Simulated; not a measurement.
# The cost of calculations on GaBNH2

GaBNH2 (SMILES B=[NH+][Ga]) has 5 atoms, and is taken here with a charge of +1 and with spin multiplicity 1. A run at the CCSD(T)/def2-TZVPP level (138 basis functions) needed 35 s, on 1 thread of an Intel Xeon at 2.5 GHz (Skylake/Cascade Lake). Every run below took under a minute.

Neighbour distances: Ga–N 2.27 Å, B–N 1.30 Å, N–H 1.03 Å, B–H 1.19 Å. Single points, computed with an electronic-structure code. Each one ran with 1 thread of an Intel Xeon at 2.5 GHz (Skylake/Cascade Lake).

| Method | Basis | Energy (hartree) | Correlation energy (hartree) | HOMO–LUMO gap (eV) | Wall time | Notes |
| --- | --- | --- | --- | --- | --- | --- |
| PBE0 | def2-TZVPD (146 functions) | −2005.09775 | – | 6.49 | 8.1 s | also forces |
| CCSD(T) | def2-TZVPP (138 functions) | −2003.88779 | −0.50804 | – | 35 s | 11 frozen orbitals |

No ratio is drawn from the two times, since the runs differ in settings.

The CCSD(T)/def2-TZVPP run was launched with `dft run input.yaml --threads 1 --pin off --max-ram 2610MiB --events-out events.jsonl --progress --plain --runs-dir runs`.

Times are wall-clock times, each measured once on a host shared with other jobs, which makes it rough. The program was a development build of December 2026, and later builds may differ in speed. Unless noted, its times include a search for a lower state from other starts. The results hold for the settings shown, and need not be converged.
